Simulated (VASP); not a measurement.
# InPd (Pm-3m) in VASP: a series of runs

One crystal, InPd, is run at these levels: PBEsol, PBE; tasks: phonons, elastic constants, equation of state.

All numbers are computed with VASP 6.6.1; they aren't measurements. Logs are shortened: lines on timing, memory, paths and dates and some standing lists are left out, and cuts for length are marked.

### 1 The structure

The structure is cubic, space group Pm-3m (No. 221). Conventional cell: a = 3.272 Å, b = 3.272 Å, c = 3.272 Å, α = 90.00°, β = 90.00°, γ = 90.00°. Around In (site symmetry m-3m) lie 8 Pd at 2.83 Å. Pd (site symmetry m-3m) is surrounded by 8 In at 2.83 Å.

The cell comes from a database or a generator and needn't be the stable form of this composition.

### 2 Phonons, PBEsol

The input, INCAR:

```
SYSTEM = InPd
  PREC = Accurate
  ENCUT = 520
  EDIFF = 1E-8
  ISMEAR = -1
  SIGMA = 0.05
  LREAL = .FALSE.
  LASPH = .TRUE.
  NELM = 100
  ALGO = Normal
  ISIF = 2
  LWAVE = .FALSE.
  LCHARG = .TRUE.
  GGA = PS
  IBRION = 8
  NSW = 1
```

The input, KPOINTS:

```
regular mesh
0
G
  6 6 6
  0 0 0
```

The input, POSCAR:

```
InPd
1.0
    3.2718847800      0.0000000000      0.0000000000
    0.0000000000      3.2718847800      0.0000000000
    0.0000000000      0.0000000000      3.2718847800
In Pd
1 1
Direct
    0.0000000000      0.0000000000      0.0000000000
    0.5000000000      0.5000000000      0.5000000000
```

Potentials or basis: VASP PAW PBE potentials, release 64 (In_d, Pd).

Started as:

```
$ cat potpaw_PBE.64/In_d/POTCAR potpaw_PBE.64/Pd/POTCAR > POTCAR
$ mpirun -np 1 vasp_std > vasp.out
```

OUTCAR:

```text
SYSTEM = InPd
   PREC = Accurate
   ENCUT = 520
   EDIFF = 1E-8
   ISMEAR = -1
   LREAL = .FALSE.
   LASPH = .TRUE.
   NELM = 100
   ISIF = 2
   GGA = PS
   IBRION = 8
   NSW = 1

 ion  position               nearest neighbor table
   1  0.000  0.000  0.000-   2 2.83   2 2.83   2 2.83   2 2.83   2 2.83   2 2.83   2 2.83   2 2.83

   2  0.500  0.500  0.500-   1 2.83   1 2.83   1 2.83   1 2.83   1 2.83   1 2.83   1 2.83   1 2.83

  LATTYP: Found a simple cubic cell.
 ALAT       =     3.2718847800

  Lattice vectors:

 A1 = (   3.2718847800,   0.0000000000,   0.0000000000)
 A2 = (   0.0000000000,   3.2718847800,   0.0000000000)
 A3 = (   0.0000000000,   0.0000000000,   3.2718847800)

Analysis of symmetry for initial positions (statically):
=====================================================================
 Subroutine PRICEL returns:
 Original cell was already a primitive cell.

 Routine SETGRP: Setting up the symmetry group for a
 simple cubic supercell.

 Subroutine GETGRP returns: Found 48 space group operations
 (whereof 48 operations were pure point group operations)
 out of a pool of 48 trial point group operations.

The static configuration has the point symmetry O_h .

Analysis of symmetry for dynamics (positions and initial velocities):
=====================================================================
 Subroutine PRICEL returns:
 Original cell was already a primitive cell.

 Routine SETGRP: Setting up the symmetry group for a
 simple cubic supercell.

 Subroutine GETGRP returns: Found 48 space group operations
 (whereof 48 operations were pure point group operations)
 out of a pool of 48 trial point group operations.

The dynamic configuration has the point symmetry O_h .

 Subroutine INISYM returns: Found 48 space group operations
 (whereof 48 operations are pure point group operations),
 and found     1 'primitive' translations

----------------------------------------------------------------------------------------

                                     Primitive cell

  volume of cell :      35.0263

  direct lattice vectors                    reciprocal lattice vectors
     3.271884780  0.000000000  0.000000000     0.305634234  0.000000000  0.000000000
     0.000000000  3.271884780  0.000000000     0.000000000  0.305634234  0.000000000
     0.000000000  0.000000000  3.271884780     0.000000000  0.000000000  0.305634234

  length of vectors
     3.271884780  3.271884780  3.271884780     0.305634234  0.305634234  0.305634234

  position of ions in fractional coordinates (direct lattice)
     0.000000000  0.000000000  0.000000000
     0.500000000  0.500000000  0.500000000

  ion indices of the primitive-cell ions
   primitive index   ion index
                 1           1
                 2           2

----------------------------------------------------------------------------------------

 KPOINTS: regular mesh

Automatic generation of k-mesh.
 Grid dimensions read from file:
 generate k-points for:    6    6    6

 Generating k-lattice:

  Cartesian coordinates                     Fractional coordinates (reciprocal lattice)
     0.050939039  0.000000000  0.000000000     0.166666667  0.000000000  0.000000000
     0.000000000  0.050939039  0.000000000     0.000000000  0.166666667  0.000000000
     0.000000000  0.000000000  0.050939039     0.000000000  0.000000000  0.166666667

  Length of vectors
     0.050939039  0.050939039  0.050939039

  Shift w.r.t. Gamma in fractional coordinates (k-lattice)
     0.000000000  0.000000000  0.000000000

 Subroutine IBZKPT returns following result:
 ===========================================

 Found     20 irreducible k-points:

 Following reciprocal coordinates:
            Coordinates               Weight
  0.000000  0.000000  0.000000      1.000000
  0.166667  0.000000  0.000000      6.000000
  0.333333  0.000000  0.000000      6.000000
  0.500000  0.000000  0.000000      3.000000
  0.166667  0.166667  0.000000     12.000000
  0.333333  0.166667  0.000000     24.000000
[... 12 lines left out ...]
  0.500000  0.500000  0.333333      6.000000
  0.500000  0.500000  0.500000      1.000000
   k-points           NKPTS =     20   k-points in BZ     NKDIM =     20   number of bands    NBANDS=     15
   number of dos      NEDOS =    301   number of ions     NIONS =      2
   total plane-waves  NPLWV =  13824
[... 16 lines left out ...]
   LREAL  =      F    real-space projection
   EDIFFG = 0.1E-06   stopping-criterion for IOM
   NSW    =      1    number of steps for IOM
   IBRION =      8    ionic relax: 0-MD 1-quasi-New 2-CG
   NFREE  =      0    steps in history (QN), initial steepest desc. (CG)
   ISIF   =      2    stress and relaxation
   ISYM   =      2    0-nonsym 1-usesym 2-fastsym
   POTIM  = 0.5000    time-step for ionic-motion
   TEBEG  =    0.0;   TEEND  =   0.0 temperature during run
   PSTRESS=    0.0 pullay stress
   NELECT =      23.0000    total number of electrons
   NUPDOWN=      -1.0000    fix difference up-down
   EMIN   =  10.00;   EMAX   =-10.00  energy-range for DOS
   EFERMI =   0.00;   METHOD = LEGACY
   ISMEAR =    -1;   SIGMA  =   0.05  broadening in eV -4-tet -1-fermi 0-gaus
   EFERMI_NEDOS =   21; number of points for ismear=-14 and -15
   IALGO  =     38    algorithm
   IMIX   =      4    mixing-type and parameters
     AMIX     =   0.40;   BMIX     =  1.00
     AMIX_MAG =   1.60;   BMIX_MAG =  1.00
  volume/ion in A,a.u.               =      17.51       118.18
  Fermi-wavevector in a.u.,A,eV,Ry     =   1.422938  2.688964 27.548447  2.024754
  Thomas-Fermi vector in A             =   2.543589
   LORBIT       =      0    0 simple, 1 ext, 2 COOP (PROOUT), +10 PAW based schemes
   GGA     = PS    functional components
   LHFCALC =     F    Hartree Fock is set to
   AEXX    =    0.0000 exact exchange contribution
   IVDW    =     0    specifies the selected vdW correction
   LEPSILON=     F    determine dielectric tensor
   LRPA    =     F    only Hartree local field effects (RPA)
 non-spin polarized calculation
  energy-cutoff  :      520.00
  volume of cell :       35.03
 maximum number of plane-waves:       968
   NGX = 13   NGY = 13   NGZ = 13

--------------------------------------- Ionic step        1  -------------------------------------------

 number of electron      22.9999997 magnetization

 Free energy of the ion-electron system (eV)
  ---------------------------------------------------
  ext. energy  EPLUGINS =         0.00000000
  ---------------------------------------------------
  free energy    TOTEN  =        -9.97001853 eV

  energy without entropy =       -9.96388346  energy(sigma->0) =       -9.96695099

 E-fermi :  10.3279     XC(G=0): -12.4037

 val. band max:       10.2175787166   @ k =   0.3333   0.3333   0.0000
 cond. band min:      10.4302775153   @ k =   0.5000   0.3333   0.3333
 fundamental gap:      0.2126987988
 Fermi energy:        10.3278523586

 k-point     1 :       0.0000    0.0000    0.0000
  band No.  band energies     occupation
      1      -4.5197      2.00000
      2      -4.5197      2.00000
      3      -4.1058      2.00000
      4      -4.1058      2.00000
      5      -4.1058      2.00000
      6       0.2102      2.00000
      7       6.4743      2.00000
      8       6.4743      2.00000
      9       8.0168      2.00000
     10       8.0168      2.00000
     11       8.0168      2.00000
     12      14.4894      0.00000
     13      14.4894      0.00000
     14      14.4894      0.00000
[... 331 lines left out ...]
      4      -3.8880      2.00000
      5      -3.8880      2.00000
      6       5.4175      2.00000
      7       5.4175      2.00000
      8       5.4175      2.00000
      9       8.6355      2.00000
     10       8.6355      2.00000
     11      10.2032      1.84722
     12      14.0680      0.00000
     13      14.0680      0.00000
     14      14.0680      0.00000
     15      14.6963      0.00000

------------------------ aborting loop because EDIFF is reached ----------------------------------------

  FORCE on cell =-STRESS in cart. coord.  units (eV):
  Direction    XX          YY          ZZ          XY          YZ          ZX
  --------------------------------------------------------------------------------------
  -------------------------------------------------------------------------------------
  Total       -0.5660603     -0.5660603     -0.5660603     -0.0000000      0.0000000     -0.0000000
  in kB      -25.8928134    -25.8928134    -25.8928134     -0.0000000      0.0000000     -0.0000000
  external PRESSURE =     -25.8928134 kB  Pullay stress =       0.0000000 kB

 VOLUME and BASIS-vectors are now :
 -----------------------------------------------------------------------------
  energy-cutoff  :      520.00
  volume of cell :       35.03
      direct lattice vectors                 reciprocal lattice vectors
     3.271884780  0.000000000  0.000000000     0.305634234  0.000000000  0.000000000
     0.000000000  3.271884780  0.000000000     0.000000000  0.305634234  0.000000000
     0.000000000  0.000000000  3.271884780     0.000000000  0.000000000  0.305634234

 POSITION                                       TOTAL-FORCE (eV/Angst)
 -----------------------------------------------------------------------------------
      0.00000      0.00000      0.00000         0.000000      0.000000      0.000000
      1.63594      1.63594      1.63594         0.000000      0.000000      0.000000
 -----------------------------------------------------------------------------------
    total drift:                                0.000000      0.000000     -0.000000

  FREE ENERGIE OF THE ION-ELECTRON SYSTEM (eV)
  ---------------------------------------------------
  free  energy   TOTEN  =        -9.9700185287 eV

  energy  without entropy=       -9.9638834610  energy(sigma->0) =       -9.96695099

[... ionic steps 2 to 3 ...]

--------------------------------------- Ionic step        4  -------------------------------------------

------------------------ aborting loop because EDIFF is reached ----------------------------------------

[... ionic steps 5 to 6 ...]

--------------------------------------- Ionic step        7  -------------------------------------------

 Free energy of the ion-electron system (eV)
  ---------------------------------------------------
  ---------------------------------------------------
  free energy    TOTEN  =        -0.25696886 eV

  energy without entropy =       -0.25696886

------------------------ aborting loop because EDIFF is reached ----------------------------------------

 INTERNAL STRAIN TENSOR  FOR ION    2  DIRECTION 1   (eV/Angst):
 -----------------------------------------------------------------------------
     0.00520  0.00000 -0.00000
     0.00000  0.00467  0.00000
    -0.00000  0.00000  0.00467

 INTERNAL STRAIN TENSOR FOR ION    2 for displacements in x,y,z  (eV/Angst):
          X           Y           Z          XY          YZ          ZX
  --------------------------------------------------------------------------------
  x     0.00000     0.00000     0.00000     0.00000     0.00000     0.00000
  y     0.00000     0.00000     0.00000     0.00000     0.00000     0.00000
  z     0.00000     0.00000     0.00000     0.00000     0.00000     0.00000

 SECOND DERIVATIVES (NOT SYMMETRIZED)
 ------------------------------------
               1X          1Y          1Z          2X          2Y          2Z
  1X    -3.811554   -0.000000    0.000000    3.811554    0.000000   -0.000000
  1Y     0.000000   -3.811554    0.000000   -0.000000    3.811554   -0.000000
  1Z    -0.000000    0.000000   -3.811554    0.000000   -0.000000    3.811554
  2X     3.828935   -0.000000    0.000000   -3.828935    0.000000    0.000000
  2Y     0.000000    3.828935    0.000000    0.000000   -3.828935   -0.000000
  2Z    -0.000000   -0.000000    3.828935    0.000000    0.000000   -3.828935

 Eigenvectors and eigenvalues of the dynamical matrix
 ----------------------------------------------------

   1 f  =    4.111751 THz    25.834892 2PiTHz  137.153242 cm-1    17.004827 meV
             X         Y         Z           dx          dy          dz
      0.000000  0.000000  0.000000     0.000000    0.692734    0.000000
      1.635942  1.635942  1.635942     0.000000   -0.721193    0.000000
[... 21 lines left out ...]
   6 f/i=    0.004673 THz     0.029361 2PiTHz    0.155875 cm-1     0.019326 meV
             X         Y         Z           dx          dy          dz
      0.000000  0.000000  0.000000    -0.000000   -0.000000    0.721193
      1.635942  1.635942  1.635942     0.000000    0.000000    0.692734

--------------------------------------------------------------------------------------------------------

 ELASTIC MODULI CONTR FROM IONIC RELAXATION (kBar)
 Direction    XX          YY          ZZ          XY          YZ          ZX
 --------------------------------------------------------------------------------
 XX           0.0000      0.0000      0.0000      0.0000      0.0000      0.0000
 YY           0.0000      0.0000      0.0000      0.0000      0.0000      0.0000
 ZZ           0.0000      0.0000      0.0000      0.0000      0.0000      0.0000
 XY           0.0000      0.0000      0.0000      0.0000      0.0000      0.0000
 YZ           0.0000      0.0000      0.0000      0.0000      0.0000      0.0000
 ZX           0.0000      0.0000      0.0000      0.0000      0.0000      0.0000
 --------------------------------------------------------------------------------
```

Run time: 35 s. Hardware: 1 thread of Intel Xeon 6975P-C, shared host; peak memory 0.19 GiB.

What came out:

```
Highest phonon frequency at Γ, LO-TO splitting left out : 137 cm⁻¹
```

Phonon frequencies in cm⁻¹ (negative: imaginary):
```tsv
q point	frequencies
(0.000, 0.000, 0.000)	0 0 0 137 137 137
```

Caveat: the atoms weren't relaxed first, which shifts response properties; the PAW data sets were made with another functional, which shifts forces and pressure a little.

### 3 Elastic constants, PBE

The input, INCAR:

```
SYSTEM = InPd
PREC     = Accurate       ! precision mode
ENCUT    = 600            ! plane-wave cutoff, eV
EDIFF    = 1E-8           ! SCF threshold, eV
ISMEAR   = -1             ! smearing method
SIGMA    = 0.05           ! smearing width, eV
LREAL    = .False.        ! projectors in reciprocal space
LASPH    = .True.         ! aspherical terms in the spheres
NELM     = 60             ! most SCF steps
ALGO     = Normal         ! electronic algorithm
ISIF     = 3              ! what is computed and relaxed
LWAVE    = .False.        ! write WAVECAR
LCHARG   = .True.         ! write CHGCAR
GGA      = PE             ! functional
IBRION   = 6              ! ionic algorithm
NFREE    = 2            
POTIM    = 0.015          ! step
NSW      = 1              ! ionic steps
```

The input, KPOINTS:

```
Automatic mesh
0
Gamma
  6 6 6
  0 0 0
```

POSCAR is that of step 2.

Potentials or basis: VASP PAW PBE potentials, release 64 (In_d, Pd).

Started as:

```
$ cat potpaw_PBE.64/In_d/POTCAR potpaw_PBE.64/Pd/POTCAR > POTCAR
$ mpirun -np 1 vasp_std > vasp.out
```

OUTCAR:

```text
SYSTEM = InPd
   PREC = Accurate
   ENCUT = 600
   EDIFF = 1E-8
   ISMEAR = -1
   LREAL = .False.
   LASPH = .True.
   NELM = 60
   ISIF = 3
   GGA = PE
   IBRION = 6
   NFREE = 2
   POTIM = 0.015
   NSW = 1

 ion  position               nearest neighbor table
   1  0.000  0.000  0.000-   2 2.83   2 2.83   2 2.83   2 2.83   2 2.83   2 2.83   2 2.83   2 2.83

   2  0.500  0.500  0.500-   1 2.83   1 2.83   1 2.83   1 2.83   1 2.83   1 2.83   1 2.83   1 2.83

[... 878 lines left out ...]
      0.000000  0.000000  0.000000     0.694086   -0.000000    0.000000
      1.635942  1.635942  1.635942    -0.719892    0.000000    0.000000
[... 21 lines left out ...]
   6 f/i=    0.003207 THz     0.020150 2PiTHz    0.106974 cm-1     0.013263 meV
             X         Y         Z           dx          dy          dz
      0.000000  0.000000  0.000000     0.675518    0.248838   -0.000000
      1.635942  1.635942  1.635942     0.651302    0.239918    0.000000

--------------------------------------------------------------------------------------------------------

 ELASTIC MODULI CONTR FROM IONIC RELAXATION (kBar)
 Direction    XX          YY          ZZ          XY          YZ          ZX
 --------------------------------------------------------------------------------
 XX           0.0000      0.0000      0.0000      0.0000      0.0000      0.0000
 YY           0.0000      0.0000      0.0000      0.0000      0.0000      0.0000
 ZZ           0.0000      0.0000      0.0000      0.0000      0.0000      0.0000
 XY           0.0000      0.0000      0.0000      0.0000      0.0000      0.0000
 YZ           0.0000      0.0000      0.0000      0.0000      0.0000      0.0000
 ZX           0.0000      0.0000      0.0000      0.0000      0.0000      0.0000
 --------------------------------------------------------------------------------

 TOTAL ELASTIC MODULI (kBar)
 Direction    XX          YY          ZZ          XY          YZ          ZX
 --------------------------------------------------------------------------------
 XX        1616.1084   1145.8467   1145.8467     -0.0000     -0.0000     -0.0000
 YY        1145.8467   1616.1084   1145.8467     -0.0000     -0.0000      0.0000
 ZZ        1145.8467   1145.8467   1616.1084     -0.0000      0.0000      0.0000
 XY          -0.0000     -0.0000     -0.0000    336.8872      0.0000      0.0000
 YZ          -0.0000     -0.0000      0.0000      0.0000    336.8872      0.0000
 ZX          -0.0000      0.0000      0.0000      0.0000      0.0000    336.8872
 --------------------------------------------------------------------------------
```

OSZICAR:

```text
N       E                     dE             d eps       ncg     rms          rms(c)
DAV:   1     0.171335917029E+03    0.17134E+03   -0.12428E+04   600   0.219E+03
DAV:   2    -0.111131547762E+00   -0.17145E+03   -0.16729E+03   607   0.428E+02
DAV:   3    -0.873794893882E+01   -0.86268E+01   -0.85807E+01   740   0.102E+02
[... 212 lines left out ...]
DAV:   5    -0.870808237978E+01    0.58424E-05   -0.23366E-05  1410   0.411E-02    0.113E-02
DAV:   6    -0.870808112436E+01    0.12554E-05   -0.45182E-06  1326   0.146E-02    0.421E-03
DAV:   7    -0.870808115552E+01   -0.31160E-07   -0.48212E-07  1514   0.514E-03    0.109E-03
DAV:   8    -0.870808114259E+01    0.12924E-07   -0.74507E-08  1410   0.225E-03    0.426E-04
DAV:   9    -0.870808114761E+01   -0.50240E-08   -0.19698E-08  1122   0.931E-04
  17 F= -.87080811E+01 E0= -.87050276E+01  d E =-.610701E-02
```

It took 4.6 min on 1 thread of Intel Xeon 6975P-C, shared host; peak memory 0.25 GiB.

What came out:

```yaml
Elastic_constants_C11_C12_C44: 166, 119, 34 GPa
Voigt_bulk_modulus: 134 GPa
Highest_phonon_frequency_at_Γ_LO-TO_splitting_left_out: 145 cm⁻¹
```

Phonon frequencies in cm⁻¹ (negative: imaginary):
| q point | frequencies |
| --- | --- |
| (0.000, 0.000, 0.000) | 0 0 0 145 145 145 |

Elastic tensor in Voigt notation (GPa, in the Cartesian axes of the cell as first typed):
```
166 119 119   0   0   0
119 166 119   0   0   0
119 119 166   0   0   0
  0   0   0  34   0   0
  0   0   0   0  34   0
  0   0   0   0   0  34
```

Clamped-ion elastic tensor (GPa):
```
166 119 119   0   0   0
119 166 119   0   0   0
119 119 166   0   0   0
  0   0   0  34   0   0
  0   0   0   0  34   0
  0   0   0   0   0  34
```

Note on the elastic constants: the cell is under a pressure of 4.0 GPa, the mean of the first three numbers on the first "in kB" line of OUTCAR. That line isn't among those quoted here. By the convention of its IBRION = 6 tables, VASP leaves the pressure out of the nine constants of the upper-left block (C11, C12, …, C33). The slopes of stress against strain, which give the moduli and decide stability, include it. So 4.0 GPa was added to those nine, and the others, such as C44, are unchanged. That makes C11 166 GPa in place of 162, and the Voigt bulk modulus 134 GPa in place of 130. The table in the OUTCAR excerpt is as VASP printed it.

Caveat: the cell is under stress, which shifts elastic constants.

[end of part 1 of 2]
